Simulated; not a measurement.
# The cost of calculations on W32HS63

The system is a supercell of composition W32HS63 with a charge of +1 per cell. A run at the HSE06 level (96 atoms, 1×1×1 shifted k mesh) took 29 s, on one NVIDIA H100 GPU and 4 threads of an AMD EPYC 7R13 (Zen 3), building on an earlier run. Every run below took under a minute.

Cell: 96 atoms, edges of 12.508, 12.508 and 12.165 Å, angles of 90°, 90° and 120°, 17.17 Å³ per atom. Single points with forces, run with an electronic-structure code. Settings: no spin polarisation. Hardware for each run: one NVIDIA H100 GPU and 4 threads of an AMD EPYC 7R13 (Zen 3).

| Method | Basis | k mesh | Gap (eV) | Largest force (eV/Å) | Wall time | Notes |
| --- | --- | --- | --- | --- | --- | --- |
| PBE | PAW (an earlier set), 420 eV | 2×2×2 shifted | 0.51 | 0.075 | 13 s | started from an earlier run; also populations and analysis of states |
| r²SCAN | PAW (an earlier set), 500 eV | 1×1×1 shifted | 0.86 | 0.291 | 3.6 s |  |
| HSE06 | PAW (an earlier set), 420 eV | 1×1×1 shifted | 1.28 | 0.520 | 29 s | started from an earlier run; also populations and analysis of states |

No ratio to PBE is drawn for r²SCAN or HSE06, since the runs differ in settings.

Each time is the wall time of a single run on a host shared with other jobs, which makes it rough. Other jobs may have used the GPU too. The times of the program are those of a development build of December 2026. Gaps lie between the cell's highest filled and lowest empty level on the k mesh. Results belong to these settings; their convergence is not shown here.
